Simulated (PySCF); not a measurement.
# How long does HSE06 take for C7H12O?

C7H12O (SMILES COC1CC=CCC1) has 20 atoms, and is taken here as neutral and with spin multiplicity 1. An NMR calculation at the HSE06/pcSseg-1 level (196 basis functions) finished in 34 s in PySCF, on 1 thread of an Arm Neoverse V2. Every run below took under a minute.

Neighbour distances: C–O 1.40 to 1.42 Å, C–C 1.32 to 1.53 Å, C–H 1.08 to 1.10 Å. NMR calculations, run with PySCF 2.14.0 (with in-house routines). Settings: pcSseg-1 (196 functions); density fitting. Each run used 1 thread of an Arm Neoverse V2.

| Method | Mean C shielding (ppm) | Mean H shielding (ppm) | HOMO–LUMO gap (eV) | Wall time | Notes |
| --- | --- | --- | --- | --- | --- |
| PW91 | 107.9 | 28.37 | 5.25 | 59 s |  |
| HSE06 | 114.0 | 28.43 | 6.93 | 34 s | continuum solvent, acetonitrile; also field gradients |
| PBE0 | 114.8 | 28.52 | 7.70 | 22 s |  |

No ratio to PW91 is drawn for HSE06 or PBE0, since the runs differ in settings.

Times are wall-clock times, each measured once on a shared host, where other jobs can slow it. Results belong to these settings; their convergence is not shown here.
